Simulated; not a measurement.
# The cost of calculations on Rb2MgH4

The system is a crystal of composition Rb2MgH4. A run at the r²SCAN level (14 atoms, 5×5×3 k mesh) needed 74 s, on 1 thread of an Intel Xeon Platinum 8488C (Sapphire Rapids). Every run below took under five minutes.

Cell: 14 atoms, space group Cmcm, edges of 6.667, 6.667 and 8.809 Å, angles of 90°, 90° and 103.8°, 27.16 Å³ per atom. Single points with forces, stress, populations and field gradients, computed with an electronic-structure code. Settings: a 5×5×3 k mesh; no spin polarisation. Each run used 1 thread of an Intel Xeon Platinum 8488C (Sapphire Rapids).
- PBE (plane waves to 420 eV with PAW; also fields on a grid): 37 s; gap 3.31 eV, pressure 0.0 GPa, largest force 0.041 eV/Å
- r²SCAN (plane waves to 500 eV with PAW): 74 s; gap 3.74 eV, pressure −0.2 GPa, largest force 0.079 eV/Å

No cost ratio is given, since the runs differ in settings. A busy host probably lengthened the runs of PBE and r²SCAN.

The r²SCAN run was launched with `dft run input.yaml --threads 1 --pin off --max-ram 2560MiB --backend cpu --events-out ev --progress --plain --runs-dir out`.

Times are wall-clock times, each measured once on a shared host, where other jobs can slow it. The program was a development build of December 2026, and later builds may differ in speed. Gaps are read on the k mesh, which can miss the band edges. Results belong to these settings; their convergence is not shown here.
